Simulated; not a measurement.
GeP2 at 12 levels of theory: results, times and hardware

GeP2 has 3 atoms, and is taken here as neutral and with spin multiplicity 1. A run at the CCSDT(Q)/cc-pVTZ level (111 basis functions) finished in 21 s, on one NVIDIA H100 GPU and 2 threads of an AMD EPYC 7R13 (Zen 3). Every run below took under five minutes.

Neighbour distances: Ge–P 2.18 Å, P–P 1.95 Å. Single points, computed with an electronic-structure code.

Method    Basis                    Energy (hartree)  Correlation energy (hartree)  Wall time  Hardware                                            Notes
LDA       cc-pVTZ (111 functions)  −2754.06096       –                             9.0 s      1 thread, AMD EPYC 7R13 (Zen 3)                     unrestricted
PBE       cc-pVTZ (111 functions)  −2759.10440       –                             20 s       1 thread, AMD EPYC 7R13 (Zen 3)                     unrestricted
r²SCAN    cc-pVTZ (111 functions)  −2759.66510       –                             51 s       1 thread, AMD EPYC 7R13 (Zen 3)                     unrestricted
HF        cc-pVTZ (111 functions)  −2756.85894       –                             14 s       1 thread, AMD EPYC 7R13 (Zen 3)                     unrestricted
B3LYP     cc-pVTZ (111 functions)  −2759.80188       –                             25 s       1 thread, AMD EPYC 7R13 (Zen 3)                     unrestricted
PBE0      cc-pVTZ (111 functions)  −2759.20000       –                             25 s       1 thread, AMD EPYC 7R13 (Zen 3)                     unrestricted
ωB97M-V   cc-pVTZ (111 functions)  −2759.55950       –                             60 s       1 thread, AMD EPYC 7R13 (Zen 3)                     unrestricted
B2PLYP    cc-pVTZ (111 functions)  −2759.06397       –                             25 s       1 thread, AMD EPYC 7R13 (Zen 3)                     24 frozen orbitals; unrestricted
MP2       cc-pVDZ (63 functions)   −2757.02840       −0.26770                      14 s       1 thread, Arm Neoverse V1                           24 frozen orbitals; unrestricted
RPA@PBE   cc-pVTZ (111 functions)  −2757.43259       −0.62883                      29 s       1 thread, AMD EPYC 7R13 (Zen 3)                     24 frozen orbitals; unrestricted
CCSD(T)   cc-pVTZ (111 functions)  −2757.25144       −0.43064                      15 s       1 thread, AMD EPYC 7R13 (Zen 3)                     24 frozen orbitals
CCSDT(Q)  cc-pVTZ (111 functions)  −2757.25870       −0.43790                      21 s       1 × NVIDIA H100 + 2 threads, AMD EPYC 7R13 (Zen 3)  24 frozen orbitals

No ratio to PBE/cc-pVTZ is drawn for the higher levels, because of different hardware or settings or searches for a lower state. ⟨S²⟩ of the unrestricted determinant reaches 1.32, against 0.00 for a pure spin state. CCSDT(Q)/cc-pVTZ lies 7.26 millihartree below CCSD(T)/cc-pVTZ.

The CCSDT(Q)/cc-pVTZ run was launched with:
    dft run in.yaml --threads 2 --pin off --events-out ev --progress --plain --max-ram 24576MiB --backend cuda --devices 0, --max-vram 18GiB

Each time is the wall time of a single run on a host shared with other jobs, which makes it rough. Other jobs may have used the GPU too. The program was a development build of December 2026, and later builds may differ in speed. Unless noted, its times include a search for a lower state from other starts. The results hold for the settings shown, and need not be converged.
